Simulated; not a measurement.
The cost of calculations on C5H6O3

C5H6O3 (SMILES C#CCOC(=O)OC) has 14 atoms, and is taken here as neutral and with spin multiplicity 1. A run at the CCSD(T)/def2-TZVPP level (332 basis functions) needed 20 s, on one NVIDIA H100 GPU and 2 threads of an AMD EPYC 7R13 (Zen 3). Every run below took under a minute.

Neighbour distances: C–O 1.20 to 1.43 Å, C–C 1.20 to 1.45 Å, C–H 1.06 to 1.09 Å. Single points, run with an electronic-structure code. Hardware for each run: one NVIDIA H100 GPU and 2 threads of an AMD EPYC 7R13 (Zen 3).

Method     Basis                       Energy (hartree)  Correlation energy (hartree)  HOMO–LUMO gap (eV)  Dipole (D)  Wall time  Notes
PBE-D4     def2-TZVPP (332 functions)  −419.44481        –                             6.02                0.56        3.5 s      also forces
r²SCAN-D4  def2-TZVPP (332 functions)  −419.69791        –                             6.58                0.56        2.5 s      also forces
PBE0-D4    def2-TZVPP (332 functions)  −419.45282        –                             8.37                –           3.3 s
ωB97M-V    def2-TZVPP (332 functions)  −419.78123        –                             12.68               0.50        6.5 s      also forces
ωB97X-V    def2-TZVPP (332 functions)  −419.78809        –                             13.01               –           3.8 s
B2PLYP     def2-TZVPP (332 functions)  −419.60765        –                             –                   –           5.5 s      8 frozen orbitals
MP2        def2-QZVPP (636 functions)  −419.14343        −1.58673                      –                   –           6.0 s      8 frozen orbitals
CCSD(T)    def2-TZVPP (332 functions)  −419.11206        −1.57373                      –                   –           20 s       8 frozen orbitals

No ratio to PBE-D4/def2-TZVPP is drawn for the higher levels, because of different settings or a GPU on a shared host.

The CCSD(T)/def2-TZVPP run was launched with:
    dft run in.yaml --threads 2 --pin off --events-out ev --progress --plain --max-ram 22528MiB --backend cuda --devices 0, --max-vram 18GiB

Times are wall-clock times, each measured once on a shared host, where other jobs can slow it. Other jobs may have used the GPU too. The times of the program are those of a development build of December 2026. Unless noted, its times include a search for a lower state from other starts. The results hold for the settings shown, and need not be converged.
